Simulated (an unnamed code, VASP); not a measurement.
# The cost of calculations on Te

The system is a crystal of composition Te. A relaxation of cell and atoms at the B3LYP-D4+SOC level (1 atom, 5×5×5 k mesh) needed 4.7 min in the unnamed code, on 2 threads of an Arm Neoverse V2.

Starting cell: 1 atom, space group R-3m, edges of 3.154 Å, angles of 94°, 31.15 Å³ per atom. Relaxations of cell and atoms, run with the unnamed code.

| Method | Basis | k mesh | Relaxed volume (Å³/atom) | Gap (eV) | Wall time | Hardware | Notes |
| --- | --- | --- | --- | --- | --- | --- | --- |
| RPBE | PAW, 420 eV | 9×9×9 | 33.80 | none | 8.9 s | 2 threads, Arm Neoverse V1 | no spin polarisation |
| revPBE | PAW, 420 eV | 9×9×9 | 33.53 | none | 8.8 s | 2 threads, Arm Neoverse V1 | no spin polarisation |
| r²SCAN | PAW, 500 eV | 9×9×9 | 32.49 | none | 16 s | 2 threads, Arm Neoverse V1 | no spin polarisation |
| B3LYP-D4+SOC | fully relativistic PAW, 420 eV | 5×5×5 | 31.38 | none | 4.7 min | 2 threads, Arm Neoverse V2 | noncollinear spin; also fields on a grid |

No ratio to RPBE is drawn for r²SCAN or B3LYP-D4+SOC, since the runs differ in hardware or settings.

The cell is the same as at the start above. Single points, computed with VASP 6.6.1. Settings: a 6×6×6 k mesh; no spin polarisation.

| Method | Basis | Gap (eV) | Pressure (GPa) | Hardware | Notes |
| --- | --- | --- | --- | --- | --- |
| PBE | PAW (Te), 520 eV | none | 1.9 | 1 MPI rank, Intel Xeon 6975P-C (Granite Rapids) | also fields on a grid |
| r²SCAN | PAW (Te), 550 eV | none | 1.3 | 1 MPI rank, Intel Xeon |  |
| HSE06-D3(BJ) | PAW (Te), 400 eV | none | −3.8 | 1 MPI rank, Intel Xeon 6975P-C (Granite Rapids) | also fields on a grid |

The B3LYP-D4+SOC run was launched with `dft run input.yaml --threads 2 --pin off --max-ram 5632MiB --backend cpu --events-out ev --progress --plain --runs-dir out`.

Times are wall-clock times, each measured once on a host shared with other jobs, which makes it rough. The times of the unnamed code are those of a development build of December 2026. With spin, its times can include a search for a lower state. Results belong to these settings; their convergence is not shown here.
